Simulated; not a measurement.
# C3H3FO2: results and run times by method

C3H3FO2 (SMILES FC1=COCO1) has 9 atoms, and is taken here as neutral and with spin multiplicity 1. A run at the r²SCAN-D4/def2-SVP level (99 basis functions) took 1.8 s, on 2 threads of an Arm Neoverse V1.

Neighbour distances: C–F 1.32 Å, C–O 1.37 to 1.42 Å, C–C 1.33 Å, C–H 1.07 to 1.10 Å. Single points, run with an electronic-structure code. Hardware for each run: 2 threads of an Arm Neoverse V1.

| Method | Basis | Energy (hartree) | Wall time | Notes |
| --- | --- | --- | --- | --- |
| r²SCAN-D4 | def2-SVP (99 functions) | −365.88358 | 1.8 s | no search from other starts |
| HF | STO-3G (33 functions) | −359.64987 | 0.14 s |  |

No ratio is drawn from the two times, since the runs differ in settings.

The r²SCAN-D4/def2-SVP run was launched with `dft run input.yaml --threads 2 --pin off --max-ram 4350MiB --events-out events.jsonl --progress --plain --runs-dir runs`.

Each time is the wall time of a single run on a shared host, where other jobs can slow it. The program was a development build of December 2026, and later builds may differ in speed. Unless noted, its times include a search for a lower state from other starts. Results belong to these settings; their convergence is not shown here.
